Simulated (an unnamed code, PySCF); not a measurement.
# How long does CCSD(T) take for AlHCl?

AlHCl has 3 atoms, and is taken here as neutral and with spin multiplicity 2. A run at the CCSD(T)/def2-QZVPP level (170 basis functions) needed 16 s in the unnamed code, on 4 threads of an Arm Neoverse V1.

Neighbour distances: Al–Cl 2.20 Å, Al–H 1.82 Å. Single points, computed with the unnamed code.

| Method | Basis | Energy (hartree) | Correlation energy (hartree) | Wall time | Hardware | Notes |
| --- | --- | --- | --- | --- | --- | --- |
| PBE | 6-31G (28 functions) | −702.80769 | – | 0.70 s | 1 thread, AMD EPYC 7R13 (Zen 3) | unrestricted |
| r²SCAN | 6-31G (28 functions) | −703.07420 | – | 1.5 s | 1 thread, AMD EPYC 7R13 (Zen 3) | unrestricted |
| HF | 6-31G (28 functions) | −701.90059 | – | 0.25 s | 1 thread, AMD EPYC 7R13 (Zen 3) | unrestricted |
| B3LYP | 6-31G (28 functions) | −703.16946 | – | 0.79 s | 1 thread, AMD EPYC 7R13 (Zen 3) | unrestricted |
| PBE0 | 6-31G (28 functions) | −702.86422 | – | 0.85 s | 1 thread, AMD EPYC 7R13 (Zen 3) | unrestricted |
| ωB97M-V | 6-31G (28 functions) | −703.08799 | – | 3.8 s | 1 thread, AMD EPYC 7R13 (Zen 3) | unrestricted |
| B2PLYP | 6-31G (28 functions) | −702.82196 | – | 0.79 s | 1 thread, AMD EPYC 7R13 (Zen 3) | 10 frozen orbitals; unrestricted |
| RPA@PBE | 6-31G (28 functions) | −702.03699 | −0.15771 | 0.88 s | 1 thread, AMD EPYC 7R13 (Zen 3) | 10 frozen orbitals; unrestricted |
| CCSD(T) | 6-31G (28 functions) | −701.99406 | −0.09347 | 0.85 s | 1 thread, AMD EPYC 7R13 (Zen 3) | 10 frozen orbitals; unrestricted |
| CCSD(T) | def2-QZVPP (170 functions) | −702.32950 | −0.32066 | 16 s | 4 threads, Arm Neoverse V1 | 10 frozen orbitals; unrestricted |
| CCSDT(Q) | 6-31G (28 functions) | −701.99472 | −0.09412 | 4.0 s | 1 thread, AMD EPYC 7R13 (Zen 3) | 10 frozen orbitals; unrestricted |
| CCSDTQ | 6-31G (28 functions) | −701.99470 | −0.09411 | 47 s | 1 × NVIDIA H100 + 2 threads, AMD EPYC 7R13 (Zen 3) | 10 frozen orbitals; unrestricted |
| full CI | 6-31G (28 functions) | −701.99468 | – | 30 s | 1 × NVIDIA H100 + 2 threads, AMD EPYC 7R13 (Zen 3) | 10 frozen orbitals; restricted open-shell |

No ratio to PBE/6-31G is drawn for the higher levels, because of different hardware or settings or searches for a lower state. CCSDTQ/6-31G lies 0.64 millihartree below CCSD(T)/6-31G.

Another geometry was used too. Neighbour distances: Al–Cl 2.12 Å, Al–H 1.61 Å. Single points, computed with PySCF 2.14.0 (with in-house routines). Settings: unrestricted. Each run used 1 thread of an Intel Xeon Platinum 8488C (Sapphire Rapids).

| Method | Basis | Energy (hartree) | Correlation energy (hartree) | Dipole (D) | Notes |
| --- | --- | --- | --- | --- | --- |
| HF | ma-def2-TZVP (88 functions) | −702.05455 | – | 1.77 | density fitting |
| B3LYP-D3(BJ) | def2-TZVP (80 functions) | −703.30938 | – | 1.54 | density fitting |
| MP2 | ma-def2-TZVP (88 functions) | −702.29367 | −0.23909 | – | 10 frozen orbitals |
| CCSD(T) | ma-def2-TZVP (88 functions) | −702.33217 | −0.27759 | – | 10 frozen orbitals |

MP2/ma-def2-TZVP gives 86 % of the correlation energy of CCSD(T)/ma-def2-TZVP.

The CCSD(T)/def2-QZVPP run was launched with `dft run in.yaml --threads 4 --pin off --events-out ev --progress --plain --max-ram 9574MiB`.

Times are wall-clock times, each measured once on a shared host, where other jobs can slow it. Other jobs may have used the GPU too. The unnamed code was a development build of December 2026, and later builds may differ in speed. Unless noted, its times include a search for a lower state from other starts. Results belong to these settings; their convergence is not shown here.
